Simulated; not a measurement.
# What PBE and HSE06 cost for Zr27H2O55

The system is a slab of composition Zr27H2O55. A run at the HSE06-D3(BJ) level (84 atoms, 1×1×1 k mesh) needed 12 s, on one NVIDIA H100 GPU and 4 threads of an AMD EPYC 7R13 (Zen 3). Every run below took under a minute.

Cell: 84 atoms, edges of 10.798, 10.798 and 22.847 Å, angles of 90°, 90° and 60°. Single points, computed with an electronic-structure code. Settings: a 1×1×1 k mesh; no spin polarisation. Hardware for each run: one NVIDIA H100 GPU and 4 threads of an AMD EPYC 7R13 (Zen 3).

| Method | Basis | Gap (eV) | Largest force (eV/Å) | Wall time | Notes |
| --- | --- | --- | --- | --- | --- |
| PBE | PAW, 420 eV | 3.76 | 0.633 | 2.5 s | also forces |
| r²SCAN | PAW, 500 eV | 4.26 | 0.633 | 4.7 s | also forces |
| HSE06-D3(BJ) | PAW, 420 eV | 5.39 | – | 12 s |  |

No ratio to PBE is drawn for r²SCAN or HSE06-D3(BJ), since the runs differ in settings. From PBE to HSE06-D3(BJ) the gap goes from 3.76 to 5.39 eV. The forces show that the atoms are well away from equilibrium.

Times are wall-clock times, each measured once on a shared host, where other jobs can slow it. Other jobs may have used the GPU too. The times of the program are those of a development build of December 2026. Gaps lie between the cell's highest filled and lowest empty level on the k mesh. Results belong to these settings; their convergence is not shown here.
